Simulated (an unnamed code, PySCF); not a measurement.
# C4H5ClGe: results and run times by method

C4H5ClGe (SMILES ClC1=[CH][GeH2][CH]=C1) has 11 atoms, and is taken here as neutral and with spin multiplicity 1. A run at the CCSD(T)/def2-SVP level (131 basis functions) took 17 s in the unnamed code, on 4 threads of an Arm Neoverse V1.

Neighbour distances include: Ge–C 1.94 to 1.95 Å, C–Cl 1.74 Å, C–C 1.35 to 1.48 Å, Ge–H 1.54 Å. Single points, computed with the unnamed code. Each run used 4 threads of an Arm Neoverse V1.
- MP2 (def2-TZVPP, 284 functions; 18 frozen orbitals): 7.5 s; energy −2690.34339 hartree, correlation energy −1.07597 hartree
- CCSD(T) (def2-SVP, 131 functions; 18 frozen orbitals): 17 s; energy −2689.63425 hartree, correlation energy −0.96080 hartree

No cost ratio is given, since the runs differ in settings.

Another geometry was used too. Neighbour distances include: Ge–C 1.94 to 1.95 Å, C–Cl 1.73 Å, C–C 1.34 to 1.48 Å, Ge–H 1.54 Å. TDDFT calculation with polarisability, computed with PySCF 2.14.0 (with in-house routines). Settings: def2-SVPD (185 functions); density fitting; continuum solvent, acetone; B3LYP (6 singlets). Result: lowest singlet excitation 4.35 eV, HOMO–LUMO gap 4.88 eV.

Another geometry was used too. Neighbour distances include: Ge–C 1.95 Å, C–Cl 1.73 Å, C–C 1.34 to 1.46 Å, Ge–H 1.50 Å. Single point, run with the unnamed code. Settings: def2-SVP (131 functions); no search from other starts. r²SCAN-D4 took 1.8 s on 4 threads of an Arm Neoverse V1. Result: energy −2691.94264 hartree.

The CCSD(T)/def2-SVP run was launched with `dft run input.yaml --threads 4 --pin off --max-ram 7830MiB --events-out events.jsonl --progress --plain --runs-dir runs`.

Each time is the wall time of a single run on a host shared with other jobs, which makes it rough. The unnamed code was a development build of December 2026, and later builds may differ in speed. Unless noted, its times include a search for a lower state from other starts. The results hold for the settings shown, and need not be converged.
